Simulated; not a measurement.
# ZrNb2B4: results and run times by method

The system is a crystal of composition ZrNb2B4. A run at the r²SCAN level (7 atoms, 14×14×14 k mesh) took 2.3 min, on 1 thread of an Intel Xeon Platinum 8488C (Sapphire Rapids).

Cell: 7 atoms, space group Imm2, edges of 7.575 Å, angles of 155.9°, 154.2° and 35.6°, 11.03 Å³ per atom. Single points with forces and stress, run with an electronic-structure code. Settings: a 14×14×14 k mesh; no spin polarisation. Hardware for each run: 1 thread of an Intel Xeon Platinum 8488C (Sapphire Rapids).
- PBE (plane waves to 420 eV with PAW; also bands on a path, DOS, Bader charges, populations and fields on a grid): 5.1 min; no gap, pressure 0.0 GPa, largest force 0.004 eV/Å
- r²SCAN (plane waves to 500 eV with PAW): 2.3 min; no gap, pressure −0.9 GPa, largest force 0.053 eV/Å

No ratio is drawn from the two times, since the runs differ in settings.

The r²SCAN run was launched with `dft run input.yaml --threads 1 --pin off --max-ram 2560MiB --backend cpu --events-out ev --progress --plain --runs-dir out`.

Each time is the wall time of a single run on a host shared with other jobs, which makes it rough. The times of the program are those of a development build of December 2026. Results belong to these settings; their convergence is not shown here.
